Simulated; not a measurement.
The cost of calculations on CH5OSn

CH5OSn (SMILES [CH3][Sn][OH2+]) has 8 atoms, and is taken here with a charge of +1 and with spin multiplicity 1. A run at the CCSD(T)/def2-TZVP level (142 basis functions) took 91 s, on 1 thread of an Arm Neoverse N1.

Neighbour distances: Sn–O 2.29 Å, Sn–C 2.16 Å, O–H 0.97 Å, C–H 1.10 Å. Single points, run with an electronic-structure code. Settings: core potential. Each run used 1 thread of an Arm Neoverse N1.

Method   Basis                       Energy (hartree)  Correlation energy (hartree)  HOMO–LUMO gap (eV)  Wall time  Notes
PBE0     def2-TZVPD (178 functions)  −330.32688        –                             4.37                13 s       also forces
CCSD(T)  def2-TZVP (142 functions)   −329.57970        −0.74946                      –                   91 s       6 frozen orbitals

No ratio is drawn from the two times, since the runs differ in settings.

Another geometry was used too. Neighbour distances: Sn–O 2.44 Å, Sn–C 2.23 Å, O–H 0.97 Å, C–H 1.10 Å. Single point, run with an electronic-structure code. Settings: def2-SVP (79 functions); no search from other starts; core potential. r²SCAN-D4 took 3.6 s on 1 thread of an Arm Neoverse N1. Result: energy −330.31555 hartree.

The CCSD(T)/def2-TZVP run was launched with:
    dft run input.yaml --threads 1 --pin off --max-ram 2610MiB --events-out events.jsonl --progress --plain --runs-dir runs

Times are wall-clock times, each measured once on a host shared with other jobs, which makes it rough. The program was a development build of December 2026, and later builds may differ in speed. Unless noted, its times include a search for a lower state from other starts. The results hold for the settings shown, and need not be converged.
